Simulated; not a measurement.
What r²SCAN and CCSD(T) cost for CH6OSi2

CH6OSi2 (SMILES C[Si]O[SiH3]) has 10 atoms, and is taken here as neutral and with spin multiplicity 1. A run at the CCSD(T)/def2-SVP level (94 basis functions) took 4.8 s, on 2 threads of an Intel Xeon Platinum 8259CL (Cascade Lake). Every run below took under ten seconds.

Neighbour distances: Si–O 1.69 to 1.70 Å, Si–C 1.94 Å, Si–H 1.50 Å, C–H 1.11 Å. Single points, computed with an electronic-structure code. Hardware for each run: 2 threads of an Intel Xeon Platinum 8259CL (Cascade Lake).

Method   Basis                       Energy (hartree)  Correlation energy (hartree)  HOMO–LUMO gap (eV)  Dipole (D)  Wall time  Notes
PBE0     def2-TZVPD (217 functions)  −695.64722        –                             4.43                1.36        6.9 s      also forces
MP2      def2-TZVPP (230 functions)  −694.84755        −0.64210                      –                   –           5.4 s      12 frozen orbitals
CCSD(T)  def2-SVP (94 functions)     −694.43412        −0.57862                      –                   –           4.8 s      12 frozen orbitals

No ratio to PBE0/def2-TZVPD is drawn for MP2/def2-TZVPP or CCSD(T)/def2-SVP, since the runs differ in settings.

Another geometry was used too. Neighbour distances: Si–O 1.62 to 1.64 Å, Si–C 1.92 Å, Si–H 1.46 to 1.47 Å, C–H 1.09 Å. Single point, computed with an electronic-structure code. Settings: def2-SVP (94 functions); no search from other starts. r²SCAN-D4 took 1.5 s on 2 threads of an Intel Xeon Platinum 8259CL (Cascade Lake). Result: energy −695.55780 hartree.

The CCSD(T)/def2-SVP run was launched with:
    dft run input.yaml --threads 2 --pin off --max-ram 4350MiB --events-out events.jsonl --progress --plain --runs-dir runs

Times are wall-clock times, each measured once on a shared host, where other jobs can slow it. The times of the program are those of a development build of December 2026. Unless noted, its times include a search for a lower state from other starts. Results belong to these settings; their convergence is not shown here.
